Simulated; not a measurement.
# The cost of calculations on C2H5AlO

C2H5AlO has 9 atoms, and is taken here as neutral and with spin multiplicity 1. A run at the CCSD(T)/def2-TZVPP level (205 basis functions) took 48 s, on 2 threads of an Arm Neoverse V2.

Neighbour distances include: Al–O 1.97 Å, Al–C 1.95 Å, C–O 1.44 to 1.56 Å, C–C 1.46 Å. Single points, run with an electronic-structure code. Each run used 2 threads of an Arm Neoverse V2.

| Method | Basis | Energy (hartree) | Correlation energy (hartree) | HOMO–LUMO gap (eV) | Dipole (D) | Wall time | Notes |
| --- | --- | --- | --- | --- | --- | --- | --- |
| LDA | def2-TZVPP (205 functions) | −394.54015 | – | 5.40 | – | 1.1 s |  |
| BLYP-D4 | def2-TZVPP (205 functions) | −396.84076 | – | 5.49 | – | 1.9 s |  |
| B97M-V | def2-TZVPP (205 functions) | −396.80754 | – | 6.08 | – | 9.0 s |  |
| r²SCAN-D4 | def2-TZVPP (205 functions) | −396.76673 | – | 6.20 | 2.33 | 4.3 s | also forces |
| BHLYP-D4 | def2-TZVPP (205 functions) | −396.79451 | – | 9.73 | – | 2.6 s |  |
| HSE06-D4 | def2-TZVPP (205 functions) | −396.57372 | – | 6.91 | – | 2.6 s |  |
| PBE0-D4 | def2-TZVPP (205 functions) | −396.58838 | – | 7.68 | – | 2.5 s |  |
| PBE-QIDH | def2-TZVPP (205 functions) | −396.47303 | – | – | – | 4.7 s | 8 frozen orbitals |
| MP2 | def2-QZVPP (391 functions) | −396.14160 | −0.69906 | – | – | 16 s | 8 frozen orbitals |
| RPA@PBE | def2-TZVPP (205 functions) | −396.46237 | −1.08307 | – | – | 4.2 s | 8 frozen orbitals |
| CCSD(T) | def2-TZVPP (205 functions) | −396.13940 | −0.71130 | – | – | 48 s | 8 frozen orbitals |

On like hardware and at like settings, PBE-QIDH/def2-TZVPP took about 4.1 times as long as LDA/def2-TZVPP, RPA@PBE/def2-TZVPP about 3.7 times and CCSD(T)/def2-TZVPP about 42 times. No ratio to LDA/def2-TZVPP is drawn for r²SCAN-D4/def2-TZVPP or MP2/def2-QZVPP, since the runs differ in settings.

The CCSD(T)/def2-TZVPP run was launched with `dft run in.yaml --threads 2 --pin off --events-out ev --progress --plain --max-ram 4352MiB`.

Times are wall-clock times, each measured once on a host shared with other jobs, which makes it rough. The program was a development build of December 2026, and later builds may differ in speed. Unless noted, its times include a search for a lower state from other starts. The results hold for the settings shown, and need not be converged.
